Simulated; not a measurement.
# SiH4Cl2: results and run times by method

SiH4Cl2 has 7 atoms, and is taken here as neutral and with spin multiplicity 1. A run at the CCSD(T)/def2-TZVPP level (182 basis functions) took 30 s, on 2 threads of an Arm Neoverse V2. Every run below took under a minute.

Neighbour distances: Si–Cl 2.09 to 2.43 Å, Si–H 1.47 to 1.77 Å. The geometry comes from a search for a transition state. Single points, run with an electronic-structure code. Hardware for each run: 2 threads of an Arm Neoverse V2.

| Method | Basis | Energy (hartree) | Correlation energy (hartree) | HOMO–LUMO gap (eV) | Wall time | Notes |
| --- | --- | --- | --- | --- | --- | --- |
| LDA | def2-TZVPP (182 functions) | −1208.15815 | – | – | 0.95 s |  |
| PBE-D4 | def2-TZVPP (182 functions) | −1211.80028 | – | – | 1.6 s |  |
| B97M-V | def2-TZVPP (182 functions) | −1212.00953 | – | – | 9.0 s |  |
| r²SCAN-D4 | def2-TZVPP (182 functions) | −1212.23992 | – | – | 3.7 s |  |
| HF | STO-3G (31 functions) | −1196.98577 | – | – | 0.10 s |  |
| B3LYP-D4 | def2-TZVPP (182 functions) | −1212.38825 | – | – | 2.2 s |  |
| PBE0-D4 | def2-TZVPP (182 functions) | −1211.90204 | – | 7.25 | 2.3 s |  |
| ωB97M-V | def2-TZVPP (182 functions) | −1212.24081 | – | – | 7.0 s |  |
| B2PLYP | def2-TZVPP (182 functions) | −1211.93533 | – | – | 3.6 s | 15 frozen orbitals |
| MP2 | def2-QZVPP (330 functions) | −1210.90503 | −0.60314 | – | 11 s | 15 frozen orbitals |
| RPA@PBE | def2-TZVPP (182 functions) | −1211.17455 | −0.95486 | – | 2.9 s | 15 frozen orbitals |
| CCSD(T) | def2-TZVPP (182 functions) | −1210.89272 | −0.62619 | – | 30 s | 15 frozen orbitals |

On like hardware and at like settings, B2PLYP/def2-TZVPP took about 2.3 times as long as PBE-D4/def2-TZVPP, RPA@PBE/def2-TZVPP about 1.8 times and CCSD(T)/def2-TZVPP about 18 times. No ratio to PBE-D4/def2-TZVPP is drawn for MP2/def2-QZVPP, since the runs differ in settings.

The CCSD(T)/def2-TZVPP run was launched with `dft run in.yaml --threads 2 --pin off --events-out ev --progress --plain --max-ram 4352MiB`.

Times are wall-clock times, each measured once on a host shared with other jobs, which makes it rough. The times of the program are those of a development build of December 2026. Unless noted, its times include a search for a lower state from other starts. The results hold for the settings shown, and need not be converged.
